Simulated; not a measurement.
# C4H5ClO at 8 levels of theory: results, times and hardware

C4H5ClO (SMILES OC1=C(CCl)C1) has 11 atoms, and is taken here as neutral and with spin multiplicity 1. A run at the CCSD(T)/def2-TZVPP level (267 basis functions) needed 4.3 min, on 4 threads of an Arm Neoverse V1. Every run below took under five minutes.

Neighbour distances include: C–Cl 1.81 Å, C–O 1.33 Å, C–C 1.29 to 1.52 Å, O–H 0.96 Å. Single points, computed with an electronic-structure code. Each one ran with 4 threads of an Arm Neoverse V1.

| Method | Basis | Energy (hartree) | Correlation energy (hartree) | HOMO–LUMO gap (eV) | Dipole (D) | Wall time | Notes |
| --- | --- | --- | --- | --- | --- | --- | --- |
| PBE-D4 | def2-TZVPP (267 functions) | −690.41178 | – | 4.49 | 2.85 | 2.7 s | also forces |
| r²SCAN-D4 | def2-TZVPP (267 functions) | −690.70968 | – | 4.90 | 2.95 | 5.5 s | also forces |
| PBE0-D4 | def2-TZVPP (267 functions) | −690.45970 | – | 6.65 | – | 3.2 s |  |
| ωB97M-V | def2-TZVPP (267 functions) | −690.75540 | – | 10.86 | 2.74 | 12 s | also forces |
| ωB97X-V | def2-TZVPP (267 functions) | −690.72963 | – | 11.16 | – | 8.0 s |  |
| B2PLYP | def2-TZVPP (267 functions) | −690.54709 | – | – | – | 6.5 s | 10 frozen orbitals |
| MP2 | def2-QZVPP (505 functions) | −689.91999 | −1.15162 | – | – | 28 s | 10 frozen orbitals |
| CCSD(T) | def2-TZVPP (267 functions) | −689.90456 | −1.15905 | – | – | 4.3 min | 10 frozen orbitals |

At the same numerical settings on the same kind of machine, r²SCAN-D4/def2-TZVPP took about 2.0 times as long as PBE-D4/def2-TZVPP, and ωB97M-V/def2-TZVPP about 4.4 times. No ratio to PBE-D4/def2-TZVPP is drawn for the other higher levels, since the runs differ in settings.

The CCSD(T)/def2-TZVPP run was launched with `dft run in.yaml --threads 4 --pin off --events-out ev --progress --plain --max-ram 10444MiB`.

Each time is the wall time of a single run on a shared host, where other jobs can slow it. The program was a development build of December 2026, and later builds may differ in speed. Unless noted, its times include a search for a lower state from other starts. The results hold for the settings shown, and need not be converged.
